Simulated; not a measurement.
# What PBE and r²SCAN cost for Zr5ZnSn3

The system is a crystal of composition Zr5ZnSn3. A run at the r²SCAN level (18 atoms, 5×5×6 k mesh) needed 3.0 min, on 1 thread of an Intel Xeon Platinum 8259CL (Cascade Lake). Every run below took under five minutes.

Cell: 18 atoms, space group P6_3/mcm, edges of 8.683, 8.683 and 5.879 Å, angles of 90°, 90° and 120°, 21.32 Å³ per atom. Single points with forces and stress, computed with an electronic-structure code. Settings: no spin polarisation.

| Method | Basis | k mesh | Gap (eV) | Pressure (GPa) | Largest force (eV/Å) | Wall time | Hardware | Notes |
| --- | --- | --- | --- | --- | --- | --- | --- | --- |
| PBE | PAW, 420 eV | 3×3×4 | none | 0.9 | 0.066 | 42 s | 1 thread, Arm Neoverse V1 |  |
| r²SCAN | PAW, 500 eV | 5×5×6 | none | 0.0 | 0.076 | 3.0 min | 1 thread, Intel Xeon Platinum 8259CL (Cascade Lake) | also populations and field gradients |

No cost ratio is given, since the runs differ in hardware and settings.

The r²SCAN run was launched with `dft run input.yaml --threads 1 --pin off --max-ram 2560MiB --backend cpu --events-out ev --progress --plain --runs-dir out`.

Times are wall-clock times, each measured once on a host shared with other jobs, which makes it rough. The program was a development build of December 2026, and later builds may differ in speed. The results hold for the settings shown, and need not be converged.
